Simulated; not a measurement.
# How long does HSE06 take for InAlN2?

The system is a periodic cell of composition InAlN2. A run at the HSE06 level (192 atoms, 1×1×1 k mesh) took 2.4 min, on one NVIDIA GB200 GPU and 8 threads of an Arm Neoverse V2.

Cell: 192 atoms, space group P1, edges of 13.262, 17.253 and 10.706 Å, angles of 90°, 12.76 Å³ per atom. Single point with forces, populations and analysis of states, computed with an electronic-structure code. Settings: plane waves to 420 eV with PAW; a 1×1×1 k mesh; no spin polarisation. HSE06 took 2.4 min on one NVIDIA GB200 GPU and 8 threads of an Arm Neoverse V2. Result: gap 2.42 eV, largest force 0.144 eV/Å.

Starting cell: 192 atoms, space group P1, edges of 13.301, 17.279 and 10.698 Å, angles of 90°, 12.81 Å³ per atom. Relaxation of the atoms and part of the cell, computed with an electronic-structure code. Further output: populations. Settings: plane waves to 420 eV with PAW; a 1×1×1 shifted k mesh; no spin polarisation. PBEsol took 9.0 s on one NVIDIA GB200 GPU and 8 threads of an Arm Neoverse V2. Result: relaxed volume 12.76 Å³/atom, gap 2.74 eV.

The HSE06 run was launched with `dft run in.yaml --threads 8 --pin off --max-ram 118750MiB --runs-dir r --events-out ev --progress --plain --backend cuda --devices 0, --max-vram 170GiB`.

Each time is the wall time of a single run on a host shared with other jobs, which makes it rough. Other jobs may have used the GPU too. The program was a development build of December 2026, and later builds may differ in speed. Gaps are read on the k mesh, which can miss the band edges. The results hold for the settings shown, and need not be converged.
